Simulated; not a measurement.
# C5H7F3O2 at 10 levels of theory: results, times and hardware

C5H7F3O2 has 17 atoms, and is taken here as neutral and with spin multiplicity 1. A run at the CCSD(T)/def2-TZVPP level took 24 s, on one NVIDIA H100 GPU and 4 threads of an AMD EPYC 7R13 (Zen 3). Every run below took under a minute.

Neighbour distances: C–F 1.33 to 1.34 Å, C–O 1.24 to 1.25 Å, C–C 1.40 to 1.55 Å, C–H 1.09 to 1.28 Å. No bond of normal length joins C2F3O2 and C3H7, which come within 1.35 Å. The geometry comes from a search for a transition state. Single points, computed with an electronic-structure code. Settings: def2-TZVPP.

| Method | Energy (hartree) | Dipole (D) | Wall time | Hardware | Notes |
| --- | --- | --- | --- | --- | --- |
| LDA | −640.21425 | 4.52 | 6.4 s | 8 threads, Intel Xeon at 2.5 GHz (Skylake/Cascade Lake) | also forces |
| PBE-D4 | −644.28248 | 4.43 | 7.6 s | 8 threads, Intel Xeon at 2.5 GHz (Skylake/Cascade Lake) | also forces |
| B97M-V | −644.80307 | 4.75 | 21 s | 8 threads, Intel Xeon at 2.5 GHz (Skylake/Cascade Lake) | also forces |
| r²SCAN-D4 | −644.65269 | 4.67 | 11 s | 8 threads, Intel Xeon at 2.5 GHz (Skylake/Cascade Lake) | also forces |
| B3LYP-D4 | −644.97214 | 4.87 | 17 s | 8 threads, Intel Xeon at 2.5 GHz (Skylake/Cascade Lake) | also forces |
| PBE0-D4 | −644.28308 | 4.88 | 16 s | 8 threads, Intel Xeon at 2.5 GHz (Skylake/Cascade Lake) | also forces |
| ωB97M-V | −644.74974 | 5.04 | 33 s | 8 threads, Intel Xeon at 2.5 GHz (Skylake/Cascade Lake) | also forces |
| PBE-QIDH | −644.17805 | – | 27 s | 8 threads, Intel Xeon at 2.5 GHz (Skylake/Cascade Lake) |  |
| MP2 | −643.70132 | – | 18 s | 8 threads, Intel Xeon at 2.5 GHz (Skylake/Cascade Lake) |  |
| CCSD(T) | −643.81452 | – | 24 s | 1 × NVIDIA H100 + 4 threads, AMD EPYC 7R13 (Zen 3) |  |

With matching settings and hardware, r²SCAN-D4 took about 1.4 times as long as PBE-D4, and ωB97M-V about 4.3 times. No ratio to PBE-D4 is drawn for PBE-QIDH, MP2 or CCSD(T), since the runs differ in hardware or settings.

The MP2 run was launched with `dft run input.yaml --threads 8 --pin off --max-ram 18432MiB --backend cpu --events-out ev --progress --plain --runs-dir out`.

Each time is the wall time of a single run on a host shared with other jobs, which makes it rough. Other jobs may have used the GPU too. The times of the program are those of a development build of December 2026. Unless noted, its times include a search for a lower state from other starts. The results hold for the settings shown, and need not be converged.
